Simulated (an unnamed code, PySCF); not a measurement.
# What r²SCAN and CCSD(T) cost for C4H7NSi2

C4H7NSi2 (SMILES C#CC#C[SiH2]N[SiH3]) has 14 atoms, and is taken here as neutral and with spin multiplicity 1. A run at the CCSD(T)/def2-SVP level (141 basis functions) finished in 6.0 s in the unnamed code, on 4 threads of an AMD EPYC 9R45 (Zen 5).

Neighbour distances include: Si–N 1.74 to 1.75 Å, Si–C 1.84 Å, C–C 1.22 to 1.37 Å, Si–H 1.49 Å. Single points, run with the unnamed code. Hardware for each run: 4 threads of an AMD EPYC 9R45 (Zen 5).

| Method | Basis | Energy (hartree) | Correlation energy (hartree) | Wall time | Notes |
| --- | --- | --- | --- | --- | --- |
| MP2 | def2-TZVPP (337 functions) | −788.95925 | −1.05354 | 3.3 s | 15 frozen orbitals |
| CCSD(T) | def2-SVP (141 functions) | −788.41130 | −0.95467 | 6.0 s | 15 frozen orbitals |

No cost ratio is given, since the runs differ in settings.

Another geometry was used too. Neighbour distances include: Si–N 1.73 Å, Si–C 1.85 Å, C–C 1.21 to 1.36 Å, Si–H 1.46 to 1.47 Å. NMR calculation, run with PySCF 2.14.0 (with in-house routines). Settings: pcSseg-1 (168 functions); density fitting; CAM-B3LYP on 1 thread of an Arm Neoverse N1. Result: mean C shielding 101.1 ppm, mean H shielding 28.22 ppm, HOMO–LUMO gap 8.54 eV.

Neighbour distances include: Si–N 1.73 Å, Si–C 1.85 Å, C–C 1.21 to 1.36 Å, Si–H 1.46 to 1.47 Å. Single point, run with the unnamed code. Settings: def2-SVP (141 functions); no search from other starts. r²SCAN-D4 took 0.58 s on 4 threads of an AMD EPYC 9R45 (Zen 5). Result: energy −789.76867 hartree.

The CCSD(T)/def2-SVP run was launched with `dft run input.yaml --threads 4 --pin off --max-ram 7830MiB --events-out events.jsonl --progress --plain --runs-dir runs`.

Times are wall-clock times, each measured once on a host shared with other jobs, which makes it rough. The unnamed code was a development build of December 2026, and later builds may differ in speed. Unless noted, its times include a search for a lower state from other starts. Results belong to these settings; their convergence is not shown here.
